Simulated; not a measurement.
# SnSi47C47 at 2 levels of theory: results, times and hardware

The system is a supercell of composition SnSi47C47. A run at the HSE06 level (95 atoms, 1×1×1 shifted k mesh) finished in 2.6 min, on 8 threads of an Intel Xeon Platinum 8488C (Sapphire Rapids).

Cell: 95 atoms, edges of 10.718, 10.718 and 10.129 Å, angles of 90°, 90° and 120°, 10.61 Å³ per atom. Single points with forces, computed with an electronic-structure code. Settings: a 1×1×1 shifted k mesh; no spin polarisation. Hardware for each run: 8 threads of an Intel Xeon Platinum 8488C (Sapphire Rapids).
- r²SCAN (plane waves to 500 eV with PAW (an earlier set)): 13 s; gap 1.09 eV, largest force 0.144 eV/Å
- HSE06 (plane waves to 420 eV with PAW (an earlier set)): 2.6 min; gap 1.54 eV, largest force 0.346 eV/Å

No ratio is drawn from the two times, since the runs differ in settings.

The HSE06 run was launched with `dft run input.yaml --threads 8 --pin off --max-ram 18841MiB --backend cpu --events-out ev --progress --plain --runs-dir out`.

Each time is the wall time of a single run on a shared host, where other jobs can slow it. The program was a development build of December 2026, and later builds may differ in speed. Gaps lie between the cell's highest filled and lowest empty level on the k mesh. Results belong to these settings; their convergence is not shown here.
